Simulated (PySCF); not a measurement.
# C4H3O3S2: results and run times by method

C4H3O3S2 (SMILES O=S(=O)([O-])c1cccs1) has 12 atoms, and is taken here with a charge of −1 and with spin multiplicity 1. A TDDFT calculation at the PBE0/def2-SVPD level (227 basis functions) took 22 s in PySCF, on 1 thread of an AMD EPYC 9B45 (Zen 5). Every run below took under a minute.

Neighbour distances: S–O 1.46 Å, C–S 1.71 to 1.80 Å, C–C 1.35 to 1.42 Å, C–H 1.07 to 1.08 Å. TDDFT calculations with polarisability, run with PySCF 2.14.0 (with in-house routines). Settings: density fitting. Each run used 1 thread of an AMD EPYC 9B45 (Zen 5).
- BLYP (aug-cc-pVDZ, 242 functions; 6 singlets and 5 triplets): 31 s; lowest singlet excitation 2.95 eV, HOMO–LUMO gap 2.95 eV
- B3LYP (6-31++G**, 188 functions; 3 singlets): 12 s; lowest singlet excitation 4.18 eV, HOMO–LUMO gap 4.60 eV
- PBE0 (def2-SVPD, 227 functions; 6 singlets and 2 triplets): 22 s; lowest singlet excitation 4.55 eV, HOMO–LUMO gap 5.56 eV

No ratio to BLYP/aug-cc-pVDZ is drawn for B3LYP/6-31++G** or PBE0/def2-SVPD, since the runs differ in settings.

Each time is the wall time of a single run on a host shared with other jobs, which makes it rough. The results hold for the settings shown, and need not be converged.
